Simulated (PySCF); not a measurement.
# What BP86 and TPSSh cost for C7H6IrO

C7H6IrO has 15 atoms, and is taken here with a charge of +3 and with spin multiplicity 1. A run at the TPSSh level (174 basis functions) took 18 s in PySCF, on 4 threads of an Arm Neoverse V2, building on an earlier run. Every run below took under a minute.

Neighbour distances: Ir–C 2.07 to 2.36 Å, C–O 1.13 Å, C–C 1.42 to 1.45 Å, C–H 1.11 Å. Single points with forces, computed with PySCF 2.14.0. Settings: Ir def2-SVP with ECP60, C def2-SVP, H def2-SVP, O def2-SVP (174 functions); density fitting; started from an earlier run. Each run used 4 threads of an Arm Neoverse V2.

| Method | Energy (hartree) | HOMO–LUMO gap (eV) | Wall time |
| --- | --- | --- | --- |
| BP86 | −448.42794 | 2.19 | 10 s |
| r²SCAN | −448.13967 | 2.52 | 17 s |
| TPSSh | −448.30847 | 3.23 | 18 s |
| ωB97X | −448.19839 | 8.83 | 16 s |

No ratio to BP86 is drawn for r²SCAN, TPSSh or ωB97X, because of a start from an earlier run.

The TPSSh run was launched with `OMP_NUM_THREADS=4 python run.py`.

Times are wall-clock times, each measured once on a host shared with other jobs, which makes it rough. Results belong to these settings; their convergence is not shown here.
